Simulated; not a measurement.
# Cr3S3: results and run times by method

Cr3S3 has 6 atoms, and is taken here with a charge of −1 and with spin multiplicity 2. A run at the RPA@PBE/def2-TZVPD level (282 basis functions) needed 26 s, on 4 threads of an Arm Neoverse V2, building on an earlier run. Every run below took under five minutes.

Neighbour distances: Cr–Cr 2.50 to 2.52 Å, Cr–S 2.18 to 2.36 Å. Single points, computed with an electronic-structure code. Settings: def2-TZVPD (282 functions); unrestricted; no search from other starts; started from an earlier run. Each run used 4 threads of an Arm Neoverse V2.

| Method | Energy (hartree) | Correlation energy (hartree) | Wall time | Notes |
| --- | --- | --- | --- | --- |
| BLYP-D4 | −4328.49521 | – | 16 s |  |
| PBE-D4 | −4327.17669 | – | 15 s | also forces |
| r²SCAN-D4 | −4328.19007 | – | 88 s |  |
| LC-ωPBE | −4327.35122 | – | 54 s |  |
| PBE0-D4 | −4327.25267 | – | 62 s |  |
| MP2 | −4324.39865 | −1.63654 | 67 s | 30 frozen orbitals |
| RPA@PBE | −4325.22810 | −2.93849 | 26 s | 30 frozen orbitals |

No ratio to PBE-D4 is drawn for the higher levels, since the runs differ in settings. The highest filled level lies above zero in at least one run, where the extra charge is then held only by the finite basis. ⟨S²⟩ of the unrestricted determinant reaches 6.46, against 0.75 for a pure spin state.

The RPA@PBE run was launched with `dft run in.yaml --threads 4 --pin off --events-out ev --progress --plain --max-ram 4787MiB`.

Each time is the wall time of a single run on a shared host, where other jobs can slow it. The times of the program are those of a development build of December 2026. The results hold for the settings shown, and need not be converged.
